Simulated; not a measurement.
# How long does PBE0 take for CHGeNaSi?

CHGeNaSi (SMILES [CH]1=[Ge]2[Na-][Si+]12) has 5 atoms, and is taken here as neutral and with spin multiplicity 3, which need not be its ground state. A run at the PBE0/def2-TZVPD level (178 basis functions) finished in 35 s, on 2 threads of an Intel Xeon at 2.5 GHz (Skylake/Cascade Lake).

Neighbour distances include: Ge–Si 2.64 Å, Na–Ge 2.94 Å, Ge–C 1.88 Å, Na–Si 2.92 Å. Single point, run with an electronic-structure code. Settings: def2-TZVPD (178 functions); unrestricted. PBE0 took 35 s on 2 threads of an Intel Xeon at 2.5 GHz (Skylake/Cascade Lake). Result: energy −2566.89255 hartree.

Another geometry was used too. Neighbour distances include: Ge–Si 2.71 Å, Na–Ge 2.82 Å, Ge–C 1.84 Å, Na–Si 2.81 Å. Single point, computed with an electronic-structure code. Settings: def2-SVP (84 functions); unrestricted; no search from other starts. r²SCAN-D4 took 6.3 s on 2 threads of an Intel Xeon at 2.5 GHz (Skylake/Cascade Lake). Result: energy −2566.88007 hartree.

The PBE0/def2-TZVPD run was launched with `dft run input.yaml --threads 2 --pin off --max-ram 4350MiB --events-out events.jsonl --progress --plain --runs-dir runs`.

Each time is the wall time of a single run on a host shared with other jobs, which makes it rough. The times of the program are those of a development build of December 2026. Unless noted, its times include a search for a lower state from other starts. Results belong to these settings; their convergence is not shown here.
